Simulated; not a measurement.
# C4H2K: results and run times by method

C4H2K has 7 atoms, and is taken here as neutral and with spin multiplicity 2. A run at the r²SCAN-D4/def2-SVP level (90 basis functions) finished in 9.3 s, on 2 threads of an AMD EPYC (Zen 3). Every run below took under ten seconds.

Neighbour distances: K–C 2.62 to 3.24 Å, C–C 1.21 to 1.41 Å, C–H 1.05 to 1.09 Å. Single points, run with an electronic-structure code. Settings: unrestricted. Hardware for each run: 2 threads of an AMD EPYC (Zen 3).
- r²SCAN-D4 (def2-SVP, 90 functions; no search from other starts): 9.3 s; energy −753.05721 hartree
- HF (STO-3G, 35 functions): 2.7 s; energy −743.65254 hartree

No ratio is drawn from the two times, since the runs differ in settings. ⟨S²⟩ of the unrestricted determinant reaches 1.21, against 0.75 for a pure spin state.

The r²SCAN-D4/def2-SVP run was launched with `dft run input.yaml --threads 2 --pin off --max-ram 4350MiB --events-out events.jsonl --progress --plain --runs-dir runs`.

Each time is the wall time of a single run on a shared host, where other jobs can slow it. The program was a development build of December 2026, and later builds may differ in speed. Unless noted, its times include a search for a lower state from other starts. Results belong to these settings; their convergence is not shown here.
